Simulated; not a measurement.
# How long does r²SCAN take for Cu3Zn?

The system is a crystal of composition Cu3Zn. A relaxation of cell and atoms at the r²SCAN level (4 atoms, 14×14×14 k mesh) finished in 3.2 min, on 1 thread of an Intel Xeon 6975P-C (Granite Rapids). Every run below took under five minutes.

Starting cell: 4 atoms, space group I4/mmm, edges of 4.047 Å, angles of 96.4°, 116.4° and 116.4°, 12.27 Å³ per atom. Relaxation of cell and atoms, computed with an electronic-structure code. Settings: plane waves to 500 eV with PAW; a 14×14×14 k mesh; no spin polarisation. r²SCAN took 3.2 min on 1 thread of an Intel Xeon 6975P-C (Granite Rapids). Result: relaxed volume 11.93 Å³/atom, no gap.

Starting cell: 4 atoms, space group I4/mmm, edges of 4.029 Å, angles of 96.6°, 116.3° and 116.3°, 12.13 Å³ per atom. Relaxation of cell and atoms, computed with an electronic-structure code. Settings: plane waves to 420 eV with PAW; a 14×14×14 k mesh; no spin polarisation. PBEsol took 2.0 min on 1 thread of an Intel Xeon 6975P-C (Granite Rapids). Result: relaxed volume 11.80 Å³/atom, no gap.

The r²SCAN run was launched with `dft run input.yaml --threads 1 --pin off --max-ram 2560MiB --backend cpu --events-out ev --progress --plain --runs-dir out`.

Times are wall-clock times, each measured once on a shared host, where other jobs can slow it. The program was a development build of December 2026, and later builds may differ in speed. The results hold for the settings shown, and need not be converged.
